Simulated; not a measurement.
# C4H4BFO: results and run times by method

C4H4BFO (SMILES OB1C=CC=C1F) has 11 atoms, and is taken here as neutral and with spin multiplicity 1. A run at the CCSD(T)/def2-SVP level (118 basis functions) took 49 s, on 2 threads of an AMD EPYC (Zen 3).

Neighbour distances include: C–F 1.34 Å, B–O 1.35 Å, C–C 1.34 to 1.50 Å, B–C 1.57 to 1.60 Å. Single points, computed with an electronic-structure code. Each run used 2 threads of an AMD EPYC (Zen 3).
- MP2 (def2-TZVPP, 273 functions; 7 frozen orbitals): 28 s; energy −354.12659 hartree, correlation energy −1.19274 hartree
- CCSD(T) (def2-SVP, 118 functions; 7 frozen orbitals): 49 s; energy −353.55050 hartree, correlation energy −1.03005 hartree

No cost ratio is given, since the runs differ in settings.

Another geometry was used too. Neighbour distances include: C–F 1.36 Å, B–O 1.32 Å, C–C 1.33 to 1.48 Å, B–C 1.58 to 1.60 Å. Single point, run with an electronic-structure code. Settings: def2-SVP (118 functions); no search from other starts. r²SCAN-D4 took 4.8 s on 2 threads of an AMD EPYC (Zen 3). Result: energy −354.29315 hartree, HOMO–LUMO gap 2.35 eV.

The CCSD(T)/def2-SVP run was launched with `dft run input.yaml --threads 2 --pin off --max-ram 5220MiB --events-out events.jsonl --progress --plain --runs-dir runs`.

Each time is the wall time of a single run on a shared host, where other jobs can slow it. The program was a development build of December 2026, and later builds may differ in speed. Unless noted, its times include a search for a lower state from other starts. The results hold for the settings shown, and need not be converged.
